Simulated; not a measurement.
# Li15Nb16O47F at 3 levels of theory: results, times and hardware

The system is a supercell of composition Li15Nb16O47F with a charge of −1 per cell. A run at the HSE06 level (79 atoms, 1×1×1 k mesh) finished in 3.2 min, on 8 threads of an Intel Xeon Platinum 8375C (Ice Lake), building on an earlier run. Every run below took under five minutes.

Cell: 79 atoms, edges of 11.101 Å, angles of 55.7°, 11.04 Å³ per atom. Single points with forces, run with an electronic-structure code. Settings: spin-polarised; total moment held. Each one ran with 8 threads of an Intel Xeon Platinum 8375C (Ice Lake).
- PBE (plane waves to 420 eV with PAW (an earlier set); 2×2×2 shifted mesh; started from an earlier run; also populations, field gradients and analysis of states): 1.7 min; gap 0.10 eV, largest force 0.274 eV/Å, net moment 1.00 μB
- r²SCAN (plane waves to 500 eV with PAW (an earlier set); 1×1×1 mesh): 43 s; gap 0.42 eV, largest force 0.172 eV/Å, net moment 1.00 μB
- HSE06 (plane waves to 420 eV with PAW (an earlier set); 1×1×1 mesh; started from an earlier run; also populations, field gradients and analysis of states): 3.2 min; gap 0.83 eV, largest force 0.538 eV/Å, net moment 1.00 μB

No ratio to PBE is drawn for r²SCAN or HSE06, since the runs differ in settings. At one k point in this cell, the results of HSE06 may be off.

The HSE06 run was launched with `dft run input.yaml --threads 8 --pin off --max-ram 19783MiB --backend cpu --events-out ev --progress --plain --runs-dir out`.

Times are wall-clock times, each measured once on a host shared with other jobs, which makes it rough. The times of the program are those of a development build of December 2026. With spin, its times can include a search for a lower state. Gaps lie between the cell's highest filled and lowest empty level on the k mesh. The 1×1×1 mesh is coarse, and a denser one would cost more. Results belong to these settings; their convergence is not shown here.
